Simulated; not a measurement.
The cost of calculations on PdN2H6Cl2

PdN2H6Cl2 has 11 atoms, and is taken here as neutral and with spin multiplicity 1. A run at the CCSD(T)/def2-SVP level (125 basis functions) took 28 s, on 4 threads of an Arm Neoverse V1, building on an earlier run. Every run below took under a minute.

Neighbour distances: Pd–Cl 2.33 Å, Pd–N 2.06 Å, N–H 1.02 Å. Single points, run with an electronic-structure code. Settings: no search from other starts. Each one ran with 4 threads of an Arm Neoverse V1.

Method      Basis                      Energy (hartree)  Correlation energy (hartree)  HOMO–LUMO gap (eV)  Dipole (D)  Wall time  Notes
PBE-D4      def2-TZVP (212 functions)  −1161.17295       –                             2.10                0.01        3.0 s      core potential; started from an earlier run; also forces
r²SCAN-D4   def2-TZVP (212 functions)  −1161.58531       –                             2.41                –           6.0 s      core potential; started from an earlier run
HF          STO-3G (61 functions)      −5909.68792       –                             14.31               –           0.45 s
BHLYP-D4    def2-TZVP (212 functions)  −1161.47034       –                             7.18                –           4.5 s      core potential; started from an earlier run
PBE0-D4     def2-TZVP (212 functions)  −1161.21552       –                             4.59                –           4.1 s      core potential; started from an earlier run
r²SCANh-D4  def2-TZVP (212 functions)  −1161.55296       –                             3.37                –           7.0 s      core potential; started from an earlier run
PBE-QIDH    def2-TZVP (212 functions)  −1160.89370       –                             –                   –           7.0 s      12 frozen orbitals; core potential; started from an earlier run
MP2         def2-TZVP (212 functions)  −1159.97112       −1.33716                      –                   –           3.7 s      12 frozen orbitals; core potential; started from an earlier run
CCSD(T)     def2-SVP (125 functions)   −1159.24669       −1.08890                      –                   –           28 s       12 frozen orbitals; core potential; started from an earlier run

No ratio to PBE-D4/def2-TZVP is drawn for the higher levels, since the runs differ in settings.

The CCSD(T)/def2-SVP run was launched with:
    dft run in.yaml --threads 4 --pin off --events-out ev --progress --plain --max-ram 4787MiB

Times are wall-clock times, each measured once on a host shared with other jobs, which makes it rough. The times of the program are those of a development build of December 2026. The results hold for the settings shown, and need not be converged.
